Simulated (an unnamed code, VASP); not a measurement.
# What PBE and HSE06 cost for MgZrO3

The system is a crystal of composition MgZrO3. A run at the HSE06 level (5 atoms, 4×4×4 k mesh) needed 18 s in the unnamed code, on one NVIDIA H100 GPU and 2 threads of an AMD EPYC 7R13 (Zen 3). Every run below took under ten minutes.

Cell: 5 atoms, space group Pm-3m, edges of 4.083 Å, angles of 90°, 13.62 Å³ per atom. Single points with forces, stress and bands on a path, computed with the unnamed code. Settings: no spin polarisation.

| Method | Basis | k mesh | Gap (eV) | Pressure (GPa) | Wall time | Hardware |
| --- | --- | --- | --- | --- | --- | --- |
| PBE | PAW, 420 eV | 6×6×6 | 0.75 | 2.7 | 1.7 s | 2 threads, AMD EPYC 7R13 (Zen 3) |
| r²SCAN | PAW, 500 eV | 6×6×6 | 1.45 | 0.0 | 2.8 s | 2 threads, AMD EPYC 7R13 (Zen 3) |
| HF | PAW, 420 eV | 4×4×4 | 9.65 | 0.1 | 16 s | 1 × NVIDIA H100 + 2 threads, AMD EPYC 7R13 (Zen 3) |
| HSE06 | PAW, 420 eV | 4×4×4 | 2.01 | −1.8 | 18 s | 1 × NVIDIA H100 + 2 threads, AMD EPYC 7R13 (Zen 3) |
| PBE0 | PAW, 420 eV | 4×4×4 | 2.72 | −1.7 | 17 s | 1 × NVIDIA H100 + 2 threads, AMD EPYC 7R13 (Zen 3) |

No ratio to PBE is drawn for r²SCAN, HSE06 or PBE0, since the runs differ in hardware or settings.

Starting cell: 5 atoms, space group Pm-3m, edges of 4.073 Å, angles of 90°, 13.51 Å³ per atom. Relaxation of cell and atoms, computed with VASP 6.6.1. Settings: plane waves to 660 eV with PAW (Mg, O, Zr_sv); a 6×6×6 k mesh; no spin polarisation; r²SCAN+rVV10 with 1 MPI rank on an Intel Xeon. Result: relaxed volume 13.55 Å³/atom, gap 1.36 eV.

r²SCAN+rVV10 includes a first relaxation with PBE.

Each step of the r²SCAN+rVV10 run was launched with `mpirun -np 1 vasp_std > vasp.out`.

Times are wall-clock times, each measured once on a shared host, where other jobs can slow it. Other jobs may have used the GPU too. The unnamed code was a development build of December 2026, and later builds may differ in speed. Gaps are read on the k mesh, which can miss the band edges. Results belong to these settings; their convergence is not shown here.
